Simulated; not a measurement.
# The cost of calculations on CH3ClGaK

CH3ClGaK has 7 atoms, and is taken here as neutral and with spin multiplicity 1. A run at the CCSD(T)/def2-SVP level (103 basis functions) needed 6.9 s, on 2 threads of an Arm Neoverse V2. Every run below took under ten seconds.

Neighbour distances include: K–Ga 3.18 Å, Ga–Cl 2.47 Å, Ga–C 2.02 Å, K–Cl 2.86 Å. Single points, run with an electronic-structure code. Hardware for each run: 2 threads of an Arm Neoverse V2.

| Method | Basis | Energy (hartree) | Correlation energy (hartree) | HOMO–LUMO gap (eV) | Dipole (D) | Wall time | Notes |
| --- | --- | --- | --- | --- | --- | --- | --- |
| PBE0 | def2-TZVPD (200 functions) | −3024.38221 | – | 3.34 | 8.69 | 7.8 s | also forces |
| MP2 | def2-TZVPP (196 functions) | −3022.38962 | −0.75759 | – | – | 5.1 s | 20 frozen orbitals |
| CCSD(T) | def2-SVP (103 functions) | −3021.68787 | −0.57982 | – | – | 6.9 s | 20 frozen orbitals |

No ratio to PBE0/def2-TZVPD is drawn for MP2/def2-TZVPP or CCSD(T)/def2-SVP, since the runs differ in settings.

Another geometry was used too. Neighbour distances include: K–Ga 3.00 Å, Ga–Cl 2.27 Å, Ga–C 2.10 Å, K–Cl 2.69 Å. Single point, run with an electronic-structure code. Settings: def2-SVP (103 functions); no search from other starts. r²SCAN-D4 took 2.1 s on 2 threads of an Arm Neoverse V2. Result: energy −3024.37487 hartree.

The CCSD(T)/def2-SVP run was launched with `dft run input.yaml --threads 2 --pin off --max-ram 4350MiB --events-out events.jsonl --progress --plain --runs-dir runs`.

Times are wall-clock times, each measured once on a shared host, where other jobs can slow it. The times of the program are those of a development build of December 2026. Unless noted, its times include a search for a lower state from other starts. Results belong to these settings; their convergence is not shown here.
